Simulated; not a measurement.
What HF and r²SCAN cost for C2H6ClLiSi

C2H6ClLiSi has 11 atoms, and is taken here as neutral and with spin multiplicity 1. A run at the r²SCAN-D4/def2-SVP level (103 basis functions) took 2.9 s, on 2 threads of an Arm Neoverse V1. Every run below took under ten seconds.

Neighbour distances include: Si–Cl 2.05 Å, Si–C 1.92 Å, Li–Cl 2.49 Å, Li–Si 2.50 Å. Single points, computed with an electronic-structure code. Each run used 2 threads of an Arm Neoverse V1.

Method     Basis                     Energy (hartree)  Wall time  Notes
r²SCAN-D4  def2-SVP (103 functions)  −836.56580        2.9 s      no search from other starts
HF         STO-3G (39 functions)     −825.81846        0.20 s

No ratio is drawn from the two times, since the runs differ in settings.

The r²SCAN-D4/def2-SVP run was launched with:
    dft run input.yaml --threads 2 --pin off --max-ram 4350MiB --events-out events.jsonl --progress --plain --runs-dir runs

Each time is the wall time of a single run on a host shared with other jobs, which makes it rough. The program was a development build of December 2026, and later builds may differ in speed. Unless noted, its times include a search for a lower state from other starts. The results hold for the settings shown, and need not be converged.
